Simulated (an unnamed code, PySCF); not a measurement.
# Timings for C8H7Cl: LDA, PBE0 and more

C8H7Cl (SMILES ClC12C3C4C5C3C1C5C42) has 16 atoms, and is taken here as neutral and with spin multiplicity 1. An NMR calculation at the PBE0/pcSseg-1 level (195 basis functions) needed 60 s in PySCF, on 1 thread of an Arm Neoverse N1.

Neighbour distances: C–Cl 1.75 Å, C–C 1.54 Å, C–H 1.08 Å. NMR calculations with field gradients, run with PySCF 2.14.0 (with in-house routines). Settings: density fitting. Each run used 1 thread of an Arm Neoverse N1.
- LDA (cc-pVDZ, 165 functions; continuum solvent, dichloromethane): 20 s; mean C shielding 143.5 ppm, mean H shielding 27.25 ppm, HOMO–LUMO gap 6.27 eV
- PBE0 (pcSseg-1, 195 functions; also fields on a grid): 60 s; mean C shielding 135.8 ppm, mean H shielding 27.85 ppm, HOMO–LUMO gap 8.50 eV
- X3LYP (pcSseg-1, 195 functions): 36 s; mean C shielding 129.6 ppm, mean H shielding 27.97 ppm, HOMO–LUMO gap 8.12 eV

No ratio to LDA/cc-pVDZ is drawn for PBE0/pcSseg-1 or X3LYP/pcSseg-1, since the runs differ in settings.

Neighbour distances: C–Cl 1.75 Å, C–C 1.54 Å, C–H 1.08 Å. Single point, run with the unnamed code. Settings: def2-SVP (165 functions); no search from other starts. r²SCAN-D4 result: energy −768.49334 hartree.

The r²SCAN-D4/def2-SVP run was launched with `dft run input.yaml --threads 4 --pin off --max-ram 7830MiB --events-out events.jsonl --progress --plain --runs-dir runs`.

Times are wall-clock times, each measured once on a host shared with other jobs, which makes it rough. The results hold for the settings shown, and need not be converged.
